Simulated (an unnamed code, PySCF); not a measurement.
# Timings for C4H4ClF3O: r²SCAN, CCSD(T) and more

C4H4ClF3O (SMILES CC(F)C(F)(F)C(=O)Cl) has 13 atoms, and is taken here as neutral and with spin multiplicity 1. A run at the CCSD(T)/def2-SVP level (150 basis functions) took 58 s in the unnamed code, on 4 threads of an Arm Neoverse V1.

Neighbour distances include: C–Cl 1.77 Å, C–F 1.35 to 1.39 Å, C–O 1.19 Å, C–C 1.51 to 1.55 Å. Single points, computed with the unnamed code. Each run used 4 threads of an Arm Neoverse V1.

| Method | Basis | Energy (hartree) | Correlation energy (hartree) | Wall time | Notes |
| --- | --- | --- | --- | --- | --- |
| MP2 | def2-TZVPP (346 functions) | −988.51761 | −1.81220 | 11 s | 13 frozen orbitals |
| CCSD(T) | def2-SVP (150 functions) | −987.39792 | −1.49035 | 58 s | 13 frozen orbitals |

No cost ratio is given, since the runs differ in settings.

Another geometry was used too. Neighbour distances include: C–Cl 1.75 Å, C–F 1.34 to 1.37 Å, C–O 1.18 Å, C–C 1.51 to 1.55 Å. NMR calculation, run with PySCF 2.14.0 (with in-house routines). Settings: pcSseg-1 (180 functions); density fitting; continuum solvent, cyclohexane; PBE0. Result: mean C shielding 84.8 ppm, mean H shielding 28.82 ppm, HOMO–LUMO gap 7.10 eV.

Another geometry was used too. Neighbour distances include: C–Cl 1.73 Å, C–F 1.35 to 1.37 Å, C–O 1.18 Å, C–C 1.52 to 1.55 Å. Single point, run with the unnamed code. Settings: def2-SVP (150 functions); no search from other starts. r²SCAN-D4 took 2.1 s on 4 threads of an Arm Neoverse V1. Result: energy −988.95950 hartree.

The CCSD(T)/def2-SVP run was launched with `dft run input.yaml --threads 4 --pin off --max-ram 7830MiB --events-out events.jsonl --progress --plain --runs-dir runs`.

Each time is the wall time of a single run on a shared host, where other jobs can slow it. The unnamed code was a development build of December 2026, and later builds may differ in speed. Unless noted, its times include a search for a lower state from other starts. Results belong to these settings; their convergence is not shown here.
